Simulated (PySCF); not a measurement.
CO3Tb at 2 levels of theory: results, times and hardware

CO3Tb has 5 atoms, and is taken here with a charge of +1 and with spin multiplicity 1. A run at the CAM-B3LYP level (89 basis functions) finished in 4.5 s in PySCF, on 2 threads of an Arm Neoverse V1, building on an earlier run. Every run below took under ten seconds.

Neighbour distances: Tb–O 2.02 Å, Tb–C 2.52 Å, C–O 1.17 to 1.38 Å. Single points with forces, computed with PySCF 2.14.0. Settings: Tb lcecp-1-SVP with ECP54, O def2-SVP, C def2-SVP (89 functions); density fitting; 8 f electrons in the core, outside the multiplicity; started from an earlier run. Hardware for each run: 2 threads of an Arm Neoverse V1.

Method     Energy (hartree)  HOMO–LUMO gap (eV)  Wall time
CAM-B3LYP  −299.77113        6.37                4.5 s
TPSSh      −299.89954        3.20                5.0 s

No cost ratio is given, because of a start from an earlier run.

The CAM-B3LYP run was launched with:
    OMP_NUM_THREADS=2 python run.py

Times are wall-clock times, each measured once on a host shared with other jobs, which makes it rough. The results hold for the settings shown, and need not be converged.
